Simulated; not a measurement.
The cost of calculations on AgGe5

AgGe5 has 6 atoms, and is taken here with a charge of +1 and with spin multiplicity 1. A run at the RPA@PBE/def2-TZVP level (280 basis functions) needed 20 s, on 4 threads of an Arm Neoverse V1, building on an earlier run. Every run below took under a minute.

Neighbour distances: Ag–Ge 2.68 to 3.08 Å, Ge–Ge 2.45 to 2.80 Å. Single points, computed with an electronic-structure code. Settings: def2-TZVP (280 functions); no search from other starts; core potential; started from an earlier run. Each run used 4 threads of an Arm Neoverse V1.

Method     Energy (hartree)  Correlation energy (hartree)  HOMO–LUMO gap (eV)  Wall time  Notes
BLYP-D4    −10532.19365      –                             1.31                9.5 s
PBE-D4     −10530.36787      –                             1.34                8.5 s      also forces
B97M-V     −10529.90119      –                             1.53                28 s
r²SCAN-D4  −10531.88270      –                             1.53                17 s
HF         −10522.76351      –                             6.81                15 s
PBE0-D4    −10530.57907      –                             2.70                21 s
MP2        −10524.45726      −1.69375                      –                   26 s       45 frozen orbitals
RPA@PBE    −10524.97931      −2.35802                      –                   20 s       45 frozen orbitals

No ratio to PBE-D4 is drawn for the higher levels, since the runs differ in settings.

The RPA@PBE run was launched with:
    dft run in.yaml --threads 4 --pin off --events-out ev --progress --plain --max-ram 4787MiB

Times are wall-clock times, each measured once on a host shared with other jobs, which makes it rough. The program was a development build of December 2026, and later builds may differ in speed. Results belong to these settings; their convergence is not shown here.
